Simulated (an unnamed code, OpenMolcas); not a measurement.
# Timings for AlH3O: PBE, RPA@PBE and more

AlH3O has 5 atoms, and is taken here with a charge of +1 and with spin multiplicity 2. A run at the RPA@PBE/cc-pVTZ level (106 basis functions) finished in 7.0 s in the unnamed code, on one NVIDIA H100 GPU and 2 threads of an AMD EPYC 7R13 (Zen 3).

Neighbour distances: Al–O 1.64 Å, Al–H 1.53 Å, O–H 0.95 Å. Single points, run with the unnamed code. Settings: STO-3G (17 functions); unrestricted. Hardware for each run: 1 thread of an Intel Xeon Platinum 8259CL (Cascade Lake).

| Method | Energy (hartree) | Correlation energy (hartree) | Wall time | Notes |
| --- | --- | --- | --- | --- |
| PBE | −314.97522 | – | 3.6 s |  |
| SVWN5 | −313.55140 | – | 1.9 s |  |
| r²SCAN | −315.15468 | – | 6.9 s |  |
| HF | −314.38360 | – | 0.43 s |  |
| B3LYP | −315.21116 | – | 2.8 s |  |
| PBE0 | −315.01867 | – | 3.3 s |  |
| ωB97M-V | −315.21380 | – | 33 s |  |
| B2PLYP | −314.97350 | – | 3.6 s | 6 frozen orbitals |
| MP2 | −314.43219 | −0.04859 | 0.30 s | 6 frozen orbitals |
| RPA@PBE | −314.51687 | −0.19115 | 3.9 s | 6 frozen orbitals |
| CCSD(T) | −314.45833 | −0.07473 | 0.65 s | 6 frozen orbitals |
| CCSDT | −314.45917 | −0.07557 | 1.1 s | 6 frozen orbitals |
| CCSDT(Q) | −314.45923 | −0.07563 | 1.4 s | 6 frozen orbitals |
| CCSDTQ | −314.45924 | −0.07564 | 40 s | 6 frozen orbitals |
| full CI | −314.45924 | – | 4.5 s | 6 frozen orbitals |

No ratio to PBE is drawn for the higher levels, because of different settings or searches for a lower state. CCSDTQ lies 0.91 millihartree below CCSD(T).

Another geometry was used too. Neighbour distances: Al–O 1.66 Å, Al–H 1.58 Å, O–H 0.94 Å. Single points, computed with the unnamed code. Settings: cc-pVTZ (106 functions); unrestricted. Each run used one NVIDIA H100 GPU and 2 threads of an AMD EPYC 7R13 (Zen 3).

| Method | Energy (hartree) | Correlation energy (hartree) | Wall time | Notes |
| --- | --- | --- | --- | --- |
| PBE | −318.92893 | – | 4.6 s |  |
| r²SCAN | −319.08588 | – | 4.7 s |  |
| PBE0 | −318.94339 | – | 3.2 s |  |
| B2PLYP | −318.97515 | – | 5.5 s | 6 frozen orbitals |
| RPA@PBE | −318.74893 | −0.55292 | 7.0 s | 6 frozen orbitals |

No ratio to PBE is drawn for the higher levels, because of searches for a lower state.

Neighbour distances: Al–O 1.64 Å, Al–H 1.53 Å, O–H 0.95 Å. Single points, run with OpenMolcas 26.06. Settings: STO-3G (17 functions). Hardware for each run: 1 thread of an Arm Neoverse V2.

| Method | Energy (hartree) | Notes |
| --- | --- | --- |
| PBE | −314.97521 | unrestricted |
| r²SCAN | −315.15467 | unrestricted |
| HF | −314.38360 | unrestricted |
| B3LYP | −315.21116 | unrestricted |
| CCSD(T) | −314.45829 | 6 frozen orbitals; restricted open-shell |

The RPA@PBE/cc-pVTZ run was launched with `dft run in.yaml --threads 2 --pin off --events-out ev --progress --plain --max-ram 24576MiB --backend cuda --devices 0, --max-vram 18GiB`.

Times are wall-clock times, each measured once on a shared host, where other jobs can slow it. Other jobs may have used the GPU too. The unnamed code was a development build of December 2026, and later builds may differ in speed. Unless noted, its times include a search for a lower state from other starts. The results hold for the settings shown, and need not be converged.
